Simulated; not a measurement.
# What HF and r²SCAN cost for Ge2H4O

Ge2H4O has 7 atoms, and is taken here as neutral and with spin multiplicity 1. A run at the r²SCAN-D4/def2-SVP level (98 basis functions) took 2.2 s, on 1 thread of an Intel Xeon at 2.7 GHz. Every run below took under ten seconds.

Neighbour distances: Ge–O 1.75 to 1.77 Å, Ge–H 1.69 to 1.70 Å. No bond of normal length joins Ge2H2O, H and H, which come within 0.81 Å. Single points, computed with an electronic-structure code. Each one ran with 1 thread of an Intel Xeon at 2.7 GHz.
- r²SCAN-D4 (def2-SVP, 98 functions; no search from other starts): 2.2 s; energy −4230.94195 hartree, HOMO–LUMO gap 2.65 eV
- HF (STO-3G, 45 functions): 0.75 s; energy −4179.53706 hartree

No cost ratio is given, since the runs differ in settings.

The r²SCAN-D4/def2-SVP run was launched with `dft run input.yaml --threads 1 --pin off --max-ram 2610MiB --events-out events.jsonl --progress --plain --runs-dir runs`.

Each time is the wall time of a single run on a shared host, where other jobs can slow it. The times of the program are those of a development build of December 2026. Unless noted, its times include a search for a lower state from other starts. Results belong to these settings; their convergence is not shown here.
